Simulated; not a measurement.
# KGeSF: results and run times by method

KGeSF has 4 atoms, and is taken here as neutral and with spin multiplicity 1. A run at the CCSD(T)/def2-SVPD level (115 basis functions) needed 39 s, on 1 thread of an Intel Xeon at 2.7 GHz. Every run below took under a minute.

Neighbour distances: Ge–S 2.04 Å, K–S 2.99 Å, K–F 2.01 Å. Single points, run with an electronic-structure code. Settings: def2-SVPD (115 functions). Hardware for each run: 1 thread of an Intel Xeon at 2.7 GHz.

| Method | Energy (hartree) | Correlation energy (hartree) | Wall time | Notes |
| --- | --- | --- | --- | --- |
| PBE | −3173.71868 | – | 7.2 s |  |
| PBEsol-D3(BJ)-ATM | −3170.50993 | – | 4.5 s |  |
| r²SCAN+rVV10 | −3174.27853 | – | 21 s |  |
| HF | −3171.02214 | – | 4.2 s |  |
| B3LYP-D4 | −3174.59349 | – | 6.3 s |  |
| LC-ωPBE | −3173.90167 | – | 6.6 s |  |
| ωB97X-V | −3174.13434 | – | 23 s |  |
| B2PLYP | −3173.75333 | – | 16 s | 20 frozen orbitals |
| MP2 | −3171.63810 | −0.61596 | 4.5 s | 20 frozen orbitals |
| RPA@PBE | −3171.89347 | −0.92287 | 14 s | 20 frozen orbitals |
| CCSD(T) | −3171.67102 | −0.64887 | 39 s | 20 frozen orbitals |

At the same numerical settings on the same kind of machine, r²SCAN+rVV10 took about 3.0 times as long as PBE, B3LYP-D4 about 0.88 times and MP2 about 0.63 times. A ratio under one can come from fewer iterations or a quieter host. No ratio to PBE is drawn for B2PLYP, RPA@PBE or CCSD(T), because of different settings or searches for a lower state. MP2 gives 95 % of the correlation energy of CCSD(T).

The CCSD(T) run was launched with `dft run job.yaml --threads 1 --pin off --max-ram 2610MiB --events-out events.jsonl --progress --plain --runs-dir runs`.

Times are wall-clock times, each measured once on a host shared with other jobs, which makes it rough. The times of the program are those of a development build of December 2026. Unless noted, its times include a search for a lower state from other starts. Results belong to these settings; their convergence is not shown here.
